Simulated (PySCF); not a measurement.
# C4H6F2O2: results and run times by method

C4H6F2O2 (SMILES CC1(OC(F)F)CO1) has 14 atoms, and is taken here as neutral and with spin multiplicity 1. A TDDFT calculation at the PBE0/def2-SVPD level (220 basis functions) needed 42 s in PySCF, on 1 thread of an Arm Neoverse V1. Every run below took under a minute.

Neighbour distances: C–F 1.34 to 1.36 Å, C–O 1.35 to 1.41 Å, C–C 1.47 to 1.51 Å, C–H 1.08 to 1.11 Å. TDDFT calculations with polarisability, run with PySCF 2.14.0 (with in-house routines). Settings: density fitting. Hardware for each run: 1 thread of an Arm Neoverse V1.
- PBE0 (def2-SVPD, 220 functions; 6 singlets and 2 triplets; also fields on a grid): 42 s; lowest singlet excitation 8.28 eV, HOMO–LUMO gap 9.46 eV
- mPW1PW91 (cc-pVDZ, 142 functions; 1 singlet and 5 triplets; Tamm–Dancoff): 15 s; lowest singlet excitation 8.98 eV, HOMO–LUMO gap 10.58 eV

No ratio is drawn from the two times, since the runs differ in settings.

Each time is the wall time of a single run on a shared host, where other jobs can slow it. The results hold for the settings shown, and need not be converged.
